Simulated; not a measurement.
Al2P: results and run times by method

Al2P has 3 atoms, and is taken here as neutral and with spin multiplicity 2. A run at the CCSDT(Q)/cc-pVTZ level (102 basis functions) took 34 s, on one NVIDIA H100 GPU and 2 threads of an AMD EPYC 7R13 (Zen 3). Every run below took under a minute.

Neighbour distances: Al–P 2.26 Å, Al–Al 2.67 Å. Single points, run with an electronic-structure code.

Method    Basis                    Energy (hartree)  Correlation energy (hartree)  Wall time  Hardware                                            Notes
PBE       cc-pVTZ (102 functions)  −825.78239        –                             6.5 s      1 × NVIDIA H100 + 2 threads, AMD EPYC 7R13 (Zen 3)  unrestricted
B97M-V    cc-pVTZ (102 functions)  −826.00131        –                             6.0 s      1 × NVIDIA H100 + 2 threads, AMD EPYC 7R13 (Zen 3)  unrestricted
r²SCAN    cc-pVTZ (102 functions)  −826.12413        –                             9.5 s      1 × NVIDIA H100 + 2 threads, AMD EPYC 7R13 (Zen 3)  unrestricted
HF        cc-pVTZ (102 functions)  −824.56924        –                             18 s       1 thread, AMD EPYC 7R13 (Zen 3)                     unrestricted
B3LYP     cc-pVTZ (102 functions)  −826.25827        –                             3.8 s      1 × NVIDIA H100 + 2 threads, AMD EPYC 7R13 (Zen 3)  unrestricted
PBE0      cc-pVTZ (102 functions)  −825.84886        –                             4.9 s      1 × NVIDIA H100 + 2 threads, AMD EPYC 7R13 (Zen 3)  unrestricted
ωB97M-V   cc-pVTZ (102 functions)  −826.15594        –                             4.4 s      1 × NVIDIA H100 + 2 threads, AMD EPYC 7R13 (Zen 3)  unrestricted
B2PLYP    cc-pVTZ (102 functions)  −825.84860        –                             6.0 s      1 × NVIDIA H100 + 2 threads, AMD EPYC 7R13 (Zen 3)  15 frozen orbitals; unrestricted
MP2       cc-pVDZ (54 functions)   −824.74863        −0.21937                      24 s       1 thread, AMD EPYC                                  15 frozen orbitals; restricted open-shell; also forces
RPA@PBE   cc-pVTZ (102 functions)  −825.01547        −0.47953                      5.5 s      1 × NVIDIA H100 + 2 threads, AMD EPYC 7R13 (Zen 3)  15 frozen orbitals; unrestricted
CCSD(T)   cc-pVTZ (102 functions)  −824.87130        −0.30204                      22 s       1 × NVIDIA H100 + 2 threads, AMD EPYC 7R13 (Zen 3)  15 frozen orbitals; unrestricted
CCSDT(Q)  cc-pVTZ (102 functions)  −824.87565        −0.30639                      34 s       1 × NVIDIA H100 + 2 threads, AMD EPYC 7R13 (Zen 3)  15 frozen orbitals; unrestricted

No ratio to PBE/cc-pVTZ is drawn for the higher levels, because of different hardware or settings or searches for a lower state. ⟨S²⟩ of the unrestricted determinant reaches 1.23, against 0.75 for a pure spin state. CCSDT(Q)/cc-pVTZ lies 4.35 millihartree below CCSD(T)/cc-pVTZ. The T1 diagnostic reaches 0.096, so coupled cluster is less dependable here than usual.

The CCSDT(Q)/cc-pVTZ run was launched with:
    dft run in.yaml --threads 2 --pin off --events-out ev --progress --plain --max-ram 24576MiB --backend cuda --devices 0, --max-vram 18GiB

Each time is the wall time of a single run on a shared host, where other jobs can slow it. Other jobs may have used the GPU too. The times of the program are those of a development build of December 2026. Unless noted, its times include a search for a lower state from other starts. The results hold for the settings shown, and need not be converged.
